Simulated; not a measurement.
# Al2H2Cl2F2 at 2 levels of theory: results, times and hardware

Al2H2Cl2F2 has 8 atoms, and is taken here as neutral and with spin multiplicity 3, which need not be its ground state. A run at the PBE0/def2-SVPD level (164 basis functions) took 26 s, on 2 threads of an Arm Neoverse V2.

Neighbour distances: Al–Cl 2.09 to 2.31 Å, Al–Al 3.00 Å, Al–F 1.66 to 1.83 Å, Al–H 1.56 Å. Single point, run with an electronic-structure code. Settings: def2-SVPD (164 functions); unrestricted. PBE0 took 26 s on 2 threads of an Arm Neoverse V2. Result: energy −1604.93130 hartree.

Another geometry was used too. Neighbour distances: Al–Cl 2.01 to 2.21 Å, Al–Al 2.83 Å, Al–F 1.64 to 1.85 Å, Al–H 1.50 to 1.52 Å. Single point, computed with an electronic-structure code. Settings: def2-SVP (110 functions); unrestricted; no search from other starts. r²SCAN-D4 took 5.1 s on 2 threads of an Arm Neoverse V2. Result: energy −1605.41867 hartree.

The PBE0/def2-SVPD run was launched with `dft run input.yaml --threads 2 --pin off --max-ram 5220MiB --events-out events.jsonl --progress --plain --runs-dir runs`.

Times are wall-clock times, each measured once on a host shared with other jobs, which makes it rough. The times of the program are those of a development build of December 2026. Unless noted, its times include a search for a lower state from other starts. Results belong to these settings; their convergence is not shown here.
